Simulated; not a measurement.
# Timings for CH3F2Si: PBE, CCSD(T) and more

CH3F2Si (SMILES F[C-](F)[SiH3]) has 7 atoms, and is taken here with a charge of −1 and with spin multiplicity 1. A run at the CCSD(T)/def2-TZVPPD level (216 basis functions) took 1.7 min, on 2 threads of an Arm Neoverse V2.

Neighbour distances: Si–C 1.88 Å, C–F 1.42 Å, Si–H 1.50 to 1.54 Å. Single points, run with an electronic-structure code. Settings: def2-TZVPPD (216 functions). Each one ran with 2 threads of an Arm Neoverse V2.
- PBE-D4: 1.9 s; energy −528.77749 hartree
- r²SCAN-D4: 4.1 s; energy −529.02598 hartree
- B3LYP-D4: 3.4 s; energy −529.19485 hartree
- PBE0-D4: 3.1 s; energy −528.79809 hartree, HOMO–LUMO gap 3.53 eV
- ωB97M-V: 11 s; energy −529.06745 hartree
- CCSD(T) (8 frozen orbitals): 1.7 min; energy −528.32726 hartree, correlation energy −0.87011 hartree

On like hardware and at like settings, r²SCAN-D4 took about 2.1 times as long as PBE-D4, ωB97M-V about 5.8 times and CCSD(T) about 54 times. The highest filled level lies above zero in at least one run, where the extra charge is then held only by the finite basis.

The CCSD(T) run was launched with `dft run in.yaml --threads 2 --pin off --events-out ev --progress --plain --max-ram 4352MiB`.

Times are wall-clock times, each measured once on a shared host, where other jobs can slow it. The times of the program are those of a development build of December 2026. Unless noted, its times include a search for a lower state from other starts. The results hold for the settings shown, and need not be converged.
